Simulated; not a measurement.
# What HF and B2GP-PLYP cost for CH4AlClFSb

CH4AlClFSb has 9 atoms, and is taken here with a charge of −1 and with spin multiplicity 2. A run at the B2GP-PLYP/def2-mTZVP level (130 basis functions) took 6.5 s, on 4 threads of an AMD EPYC 9R05. Every run below took under ten seconds.

Neighbour distances include: Al–Sb 2.63 Å, Al–Cl 2.49 Å, C–Cl 1.85 Å, Al–F 1.65 Å. Single points, run with an electronic-structure code. Settings: core potential. Each run used 4 threads of an AMD EPYC 9R05.

| Method | Basis | Energy (hartree) | Wall time | Notes |
| --- | --- | --- | --- | --- |
| HF | def2-mTZVP (130 functions) | −1080.39646 | 4.4 s | unrestricted |
| r²SCAN50-D3(BJ) | def2-TZVP (210 functions) | −1083.25261 | 6.5 s | restricted open-shell; also forces |
| B2GP-PLYP | def2-mTZVP (130 functions) | −1082.49019 | 6.5 s | 16 frozen orbitals; unrestricted; also forces |

No ratio to HF/def2-mTZVP is drawn for r²SCAN50-D3(BJ)/def2-TZVP or B2GP-PLYP/def2-mTZVP, since the runs differ in settings.

The B2GP-PLYP/def2-mTZVP run was launched with `dft run in.yaml --threads 4 --pin off --events-out ev --progress --plain --max-ram 10444MiB`.

Each time is the wall time of a single run on a shared host, where other jobs can slow it. The program was a development build of December 2026, and later builds may differ in speed. Unless noted, its times include a search for a lower state from other starts. The results hold for the settings shown, and need not be converged.
